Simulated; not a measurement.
# C4H9NSi: results and run times by method

C4H9NSi (SMILES C=CC(N)=C[SiH3]) has 15 atoms, and is taken here as neutral and with spin multiplicity 1. A run at the CCSD(T)/def2-SVP level (133 basis functions) finished in 13 s, on 2 threads of an Intel Xeon 6975P-C (Granite Rapids). Every run below took under a minute.

Neighbour distances include: Si–C 1.86 Å, C–N 1.39 Å, C–C 1.35 to 1.47 Å, Si–H 1.51 Å. Single points, computed with an electronic-structure code. Each one ran with 2 threads of an Intel Xeon 6975P-C (Granite Rapids).

| Method | Basis | Energy (hartree) | Correlation energy (hartree) | Wall time | Notes |
| --- | --- | --- | --- | --- | --- |
| MP2 | def2-TZVPP (323 functions) | −501.13135 | −0.98883 | 12 s | 10 frozen orbitals |
| CCSD(T) | def2-SVP (133 functions) | −500.71039 | −0.90516 | 13 s | 10 frozen orbitals |

No ratio is drawn from the two times, since the runs differ in settings.

Another geometry was used too. Neighbour distances include: Si–C 1.87 Å, C–N 1.38 Å, C–C 1.33 to 1.46 Å, Si–H 1.46 to 1.47 Å. Single point, computed with an electronic-structure code. Settings: def2-SVP (133 functions); no search from other starts. r²SCAN-D4 took 1.6 s on 2 threads of an Intel Xeon 6975P-C (Granite Rapids). Result: energy −501.64234 hartree, HOMO–LUMO gap 3.58 eV.

The CCSD(T)/def2-SVP run was launched with `dft run input.yaml --threads 2 --pin off --max-ram 5220MiB --events-out events.jsonl --progress --plain --runs-dir runs`.

Each time is the wall time of a single run on a host shared with other jobs, which makes it rough. The program was a development build of December 2026, and later builds may differ in speed. Unless noted, its times include a search for a lower state from other starts. Results belong to these settings; their convergence is not shown here.
